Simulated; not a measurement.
# What PBE and RPA@PBE cost for CrH4

CrH4 has 5 atoms, and is taken here with a charge of +1 and with spin multiplicity 4, which need not be its ground state. A run at the RPA@PBE/def2-SVP level (51 basis functions) took 7.5 s, on 1 thread of an AMD EPYC 9B45 (Zen 5).

Neighbour distances: Cr–H 1.59 Å. Single points, run with an electronic-structure code. Settings: def2-SVP (51 functions); unrestricted. Each one ran with 1 thread of an AMD EPYC 9B45 (Zen 5).

| Method | Energy (hartree) | Correlation energy (hartree) | Wall time | Notes |
| --- | --- | --- | --- | --- |
| LDA | −1043.87876 | – | 2.5 s |  |
| PBE | −1045.94355 | – | 8.5 s |  |
| r²SCAN | −1046.14964 | – | 14 s | also forces |
| HF | −1044.93659 | – | 2.9 s |  |
| B3LYP | −1046.19109 | – | 14 s |  |
| r²SCANh | −1046.12889 | – | 11 s |  |
| ωB97M-V | −1046.05437 | – | 14 s | also forces |
| B2PLYP | −1045.84755 | – | 8.5 s | 9 frozen orbitals |
| MP2 | −1045.04022 | −0.10362 | 3.8 s | 9 frozen orbitals |
| RPA@PBE | −1045.23206 | −0.45383 | 7.5 s | 9 frozen orbitals |

No ratio to PBE is drawn for the higher levels, because of different settings or searches for a lower state. ⟨S²⟩ of the unrestricted determinant reaches 5.24, against 3.75 for a pure spin state.

The RPA@PBE run was launched with `dft run in.yaml --threads 1 --pin off --events-out ev --progress --plain --max-ram 2393MiB`.

Each time is the wall time of a single run on a shared host, where other jobs can slow it. The times of the program are those of a development build of December 2026. Unless noted, its times include a search for a lower state from other starts. Results belong to these settings; their convergence is not shown here.
